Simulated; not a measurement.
The cost of calculations on Ti2As2S

The system is a crystal of composition Ti2As2S. A run at the r²SCAN level (5 atoms, 12×12×4 k mesh) finished in 52 s, on 1 thread of an Intel Xeon at 2.5 GHz (Skylake/Cascade Lake). Every run below took under five minutes.

Cell: 5 atoms, space group P-3m1, edges of 3.551, 3.551 and 8.359 Å, angles of 90°, 90° and 120°, 18.25 Å³ per atom. Single points with forces and stress, run with an electronic-structure code. Settings: a 12×12×4 k mesh; no spin polarisation. Each one ran with 1 thread of an Intel Xeon at 2.5 GHz (Skylake/Cascade Lake).

Method  Basis        Gap (eV)  Pressure (GPa)  Largest force (eV/Å)  Wall time  Notes
PBE     PAW, 420 eV  none      0.0             0.004                 3.1 min    also bands on a path, DOS, Bader charges, populations and fields on a grid
r²SCAN  PAW, 500 eV  none      −1.3            0.307                 52 s

No ratio is drawn from the two times, since the runs differ in settings.

The r²SCAN run was launched with:
    dft run input.yaml --threads 1 --pin off --max-ram 2560MiB --backend cpu --events-out ev --progress --plain --runs-dir out

Each time is the wall time of a single run on a shared host, where other jobs can slow it. The program was a development build of December 2026, and later builds may differ in speed. The results hold for the settings shown, and need not be converged.
